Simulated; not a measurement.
# C3H8OZn: results and run times by method

C3H8OZn (SMILES CC[CH2][Zn][OH]) has 13 atoms, and is taken here as neutral and with spin multiplicity 1. A run at the CCSD(T)/def2-SVP level (127 basis functions) needed 43 s, on 2 threads of an Arm Neoverse V1.

Neighbour distances include: Zn–O 1.77 Å, Zn–C 1.91 Å, C–C 1.53 to 1.54 Å, O–H 0.97 Å. Single points, computed with an electronic-structure code. Each run used 2 threads of an Arm Neoverse V1.

| Method | Basis | Energy (hartree) | Correlation energy (hartree) | HOMO–LUMO gap (eV) | Dipole (D) | Wall time | Notes |
| --- | --- | --- | --- | --- | --- | --- | --- |
| PBE0 | def2-SVPD (181 functions) | −1972.92058 | – | 7.28 | 2.07 | 7.8 s | also forces |
| MP2 | def2-TZVPP (300 functions) | −1972.63519 | −1.62749 | – | – | 12 s | 9 frozen orbitals |
| CCSD(T) | def2-SVP (127 functions) | −1971.58998 | −1.05449 | – | – | 43 s | 9 frozen orbitals |

No ratio to PBE0/def2-SVPD is drawn for MP2/def2-TZVPP or CCSD(T)/def2-SVP, since the runs differ in settings.

Another geometry was used too. Neighbour distances include: Zn–O 1.74 Å, Zn–C 2.02 Å, C–C 1.52 Å, O–H 0.95 Å. Single point, computed with an electronic-structure code. Settings: def2-SVP (127 functions); no search from other starts. r²SCAN-D4 took 3.3 s on 2 threads of an Arm Neoverse V1. Result: energy −1973.22519 hartree.

The CCSD(T)/def2-SVP run was launched with `dft run input.yaml --threads 2 --pin off --max-ram 4350MiB --events-out events.jsonl --progress --plain --runs-dir runs`.

Each time is the wall time of a single run on a host shared with other jobs, which makes it rough. The times of the program are those of a development build of December 2026. Unless noted, its times include a search for a lower state from other starts. Results belong to these settings; their convergence is not shown here.
